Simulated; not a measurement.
# GeSiNH7S: results and run times by method

GeSiNH7S (SMILES [NH2][GeH]([SiH3])[SH]) has 11 atoms, and is taken here as neutral and with spin multiplicity 1. A run at the CCSD(T)/def2-SVP level (117 basis functions) finished in 7.5 s, on 2 threads of an Intel Xeon 6975P-C (Granite Rapids). Every run below took under ten seconds.

Neighbour distances include: Ge–S 2.23 Å, Ge–Si 2.38 Å, Ge–N 1.84 Å, Ge–H 1.55 Å. Single points, computed with an electronic-structure code. Hardware for each run: 2 threads of an Intel Xeon 6975P-C (Granite Rapids).

| Method | Basis | Energy (hartree) | Correlation energy (hartree) | Wall time | Notes |
| --- | --- | --- | --- | --- | --- |
| MP2 | def2-TZVPP (261 functions) | −2821.22792 | −0.78237 | 5.1 s | 20 frozen orbitals |
| CCSD(T) | def2-SVP (117 functions) | −2820.57608 | −0.70882 | 7.5 s | 20 frozen orbitals |

No cost ratio is given, since the runs differ in settings.

Another geometry was used too. Neighbour distances include: Ge–S 2.23 Å, Ge–Si 2.36 Å, Ge–N 1.84 Å, Ge–H 1.55 Å. Single point, run with an electronic-structure code. Settings: def2-SVP (117 functions); no search from other starts. r²SCAN-D4 took 1.4 s on 2 threads of an Intel Xeon 6975P-C (Granite Rapids). Result: energy −2823.07099 hartree, HOMO–LUMO gap 5.29 eV.

The CCSD(T)/def2-SVP run was launched with `dft run input.yaml --threads 2 --pin off --max-ram 5220MiB --events-out events.jsonl --progress --plain --runs-dir runs`.

Times are wall-clock times, each measured once on a shared host, where other jobs can slow it. The times of the program are those of a development build of December 2026. Unless noted, its times include a search for a lower state from other starts. The results hold for the settings shown, and need not be converged.
